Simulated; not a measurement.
Timings for B2H2ClF: PBE, CCSD(T) and more

B2H2ClF has 6 atoms, and is taken here with a charge of +1 and with spin multiplicity 2. A run at the CCSD(T)/def2-TZVPP level (163 basis functions) took 37 s, on 2 threads of an AMD EPYC 9B45 (Zen 5). Every run below took under a minute.

Neighbour distances: B–Cl 1.75 Å, B–F 1.33 Å, B–B 1.69 Å, B–H 1.20 to 1.21 Å. Single points, run with an electronic-structure code. Settings: unrestricted. Each run used 2 threads of an AMD EPYC 9B45 (Zen 5).

Method     Basis                       Energy (hartree)  Correlation energy (hartree)  Wall time  Notes
PBE-D4     def2-TZVPP (163 functions)  −610.33847        –                             1.1 s
r²SCAN-D4  def2-TZVPP (163 functions)  −610.59352        –                             1.9 s
B3LYP-D4   def2-TZVPP (163 functions)  −610.72485        –                             1.4 s
PBE0-D4    def2-TZVPP (163 functions)  −610.37352        –                             1.4 s
ωB97M-V    def2-TZVPP (163 functions)  −610.61093        –                             4.1 s
B2PLYP     def2-TZVPP (163 functions)  −610.45595        –                             2.2 s      8 frozen orbitals
MP2        def2-QZVPP (301 functions)  −609.90850        −0.66008                      12 s       8 frozen orbitals
CCSD(T)    def2-TZVPP (163 functions)  −609.90484        −0.67596                      37 s       8 frozen orbitals

No ratio to PBE-D4/def2-TZVPP is drawn for the higher levels, because of different settings or searches for a lower state.

The CCSD(T)/def2-TZVPP run was launched with:
    dft run in.yaml --threads 2 --pin off --events-out ev --progress --plain --max-ram 4352MiB

Times are wall-clock times, each measured once on a shared host, where other jobs can slow it. The times of the program are those of a development build of December 2026. Unless noted, its times include a search for a lower state from other starts. The results hold for the settings shown, and need not be converged.
